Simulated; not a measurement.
# SiNH2SF: results and run times by method

SiNH2SF (SMILES N#[Si]F.S) has 6 atoms, and is taken here as neutral and with spin multiplicity 1. A run at the r²SCAN-D4/def2-SVP level (74 basis functions) took 1.4 s, on 1 thread of an Arm Neoverse V2.

Neighbour distances: Si–F 1.57 Å, Si–N 1.55 Å, S–H 1.33 to 1.34 Å. No bond of normal length joins SiNF and H2S, which come within 1.93 Å. Single points, run with an electronic-structure code. Each run used 1 thread of an Arm Neoverse V2.
- r²SCAN-D4 (def2-SVP, 74 functions; no search from other starts): 1.4 s; energy −842.92452 hartree
- HF (STO-3G, 30 functions): 0.12 s; energy −831.50157 hartree

No ratio is drawn from the two times, since the runs differ in settings.

The r²SCAN-D4/def2-SVP run was launched with `dft run input.yaml --threads 1 --pin off --max-ram 2610MiB --events-out events.jsonl --progress --plain --runs-dir runs`.

Times are wall-clock times, each measured once on a shared host, where other jobs can slow it. The times of the program are those of a development build of December 2026. Unless noted, its times include a search for a lower state from other starts. Results belong to these settings; their convergence is not shown here.
